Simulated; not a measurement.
# The cost of calculations on B2Cl

B2Cl has 3 atoms, and is taken here as neutral and with spin multiplicity 6, which need not be its ground state. A run at the CCSDT(Q)/cc-pVTZ level (94 basis functions) finished in 46 s, on one NVIDIA H100 GPU and 2 threads of an AMD EPYC 7R13 (Zen 3). Every run below took under five minutes.

Neighbour distances: B–Cl 1.68 Å, B–B 1.52 Å. Single points, computed with an electronic-structure code.

| Method | Basis | Energy (hartree) | Correlation energy (hartree) | Wall time | Hardware | Notes |
| --- | --- | --- | --- | --- | --- | --- |
| BLYP | cc-pVTZ (94 functions) | −509.42010 | – | 8.5 s | 1 × NVIDIA H100 + 2 threads, AMD EPYC 7R13 (Zen 3) | unrestricted |
| PBE | cc-pVTZ (94 functions) | −509.18385 | – | 8.5 s | 1 × NVIDIA H100 + 2 threads, AMD EPYC 7R13 (Zen 3) | unrestricted |
| r²SCAN | cc-pVTZ (94 functions) | −509.39522 | – | 14 s | 1 × NVIDIA H100 + 2 threads, AMD EPYC 7R13 (Zen 3) | unrestricted |
| HF | cc-pVTZ (94 functions) | −508.49095 | – | 7.5 s | 1 thread, AMD EPYC 7R13 (Zen 3) | unrestricted |
| B3LYP | cc-pVTZ (94 functions) | −509.45932 | – | 10 s | 1 × NVIDIA H100 + 2 threads, AMD EPYC 7R13 (Zen 3) | unrestricted |
| PBE0 | cc-pVTZ (94 functions) | −509.22902 | – | 11 s | 1 × NVIDIA H100 + 2 threads, AMD EPYC 7R13 (Zen 3) | unrestricted |
| ωB97M-V | cc-pVTZ (94 functions) | −509.38938 | – | 8.0 s | 1 × NVIDIA H100 + 2 threads, AMD EPYC 7R13 (Zen 3) | unrestricted |
| B2PLYP | cc-pVTZ (94 functions) | −509.25415 | – | 13 s | 1 × NVIDIA H100 + 2 threads, AMD EPYC 7R13 (Zen 3) | 7 frozen orbitals; unrestricted |
| MP2 | cc-pVDZ (46 functions) | −508.66195 | −0.20393 | 11 s | 1 thread, AMD EPYC | no frozen orbitals; unrestricted; also forces |
| RPA@PBE | cc-pVTZ (94 functions) | −509.00943 | −0.57430 | 9.5 s | 1 × NVIDIA H100 + 2 threads, AMD EPYC 7R13 (Zen 3) | 7 frozen orbitals; unrestricted |
| SC-NEVPT2(5,7) | STO-3G (19 functions) | −502.86350 | – | 2.3 s | 1 thread, AMD EPYC | frozen core; restricted open-shell; density fitting |
| CCSD(T) | cc-pVTZ (94 functions) | −508.81093 | −0.31996 | 26 s | 1 × NVIDIA H100 + 2 threads, AMD EPYC 7R13 (Zen 3) | 7 frozen orbitals; unrestricted |
| CCSD(T) | def2-QZVPP (184 functions) | −508.84911 | −0.34610 | 3.1 min | 4 threads, Arm Neoverse V2 | 7 frozen orbitals; unrestricted |
| CCSDT(Q) | cc-pVTZ (94 functions) | −508.81526 | −0.32429 | 46 s | 1 × NVIDIA H100 + 2 threads, AMD EPYC 7R13 (Zen 3) | 7 frozen orbitals; unrestricted |

No ratio to PBE/cc-pVTZ is drawn for the higher levels, because of different hardware or settings or searches for a lower state. CCSDT(Q)/cc-pVTZ lies 4.33 millihartree below CCSD(T)/cc-pVTZ.

The CCSDT(Q)/cc-pVTZ run was launched with `dft run in.yaml --threads 2 --pin off --events-out ev --progress --plain --max-ram 24576MiB --backend cuda --devices 0, --max-vram 18GiB`.

Each time is the wall time of a single run on a shared host, where other jobs can slow it. Other jobs may have used the GPU too. The times of the program are those of a development build of December 2026. Unless noted, its times include a search for a lower state from other starts. Results belong to these settings; their convergence is not shown here.
